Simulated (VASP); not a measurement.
The cost of calculations on GeS

The system is a periodic cell of composition GeS. A run at the HSE06 level (12 atoms, 1×1×1 k mesh) needed 1.8 min in VASP, with 1 MPI rank on an AMD EPYC 7R13 (Zen 3). Every run below took under five minutes.

Cell: 12 atoms, space group P1, edges of 6.754 Å, angles of 90°, 25.68 Å³ per atom. Single points with forces, stress and fields on a grid, computed with VASP 6.6.1. Settings: a 1×1×1 k mesh; no spin polarisation. Hardware for each run: 1 MPI rank on an AMD EPYC 7R13 (Zen 3).

Method  Basis                  Pressure (GPa)  Largest force (eV/Å)  Wall time  Notes
PBE     PAW (Ge_d, S), 520 eV  2.3             2.107                 42 s
HSE06   PAW (Ge_d, S), 410 eV  −0.8            2.044                 1.8 min    PRECFOCK = Fast

No ratio is drawn from the two times, since the runs differ in settings. The forces show that the atoms are well away from equilibrium. The time of HSE06 includes a first step with PBE, which took 26 s. A busy host probably lengthened the runs of PBE and HSE06.

Each step of the HSE06 run was launched with:
    mpirun -np 1 vasp_gam > vasp.out

Times are wall-clock times, each measured once on a host shared with other jobs, which makes it rough. The 1×1×1 mesh is coarse, and a denser one would cost more. The results hold for the settings shown, and need not be converged.
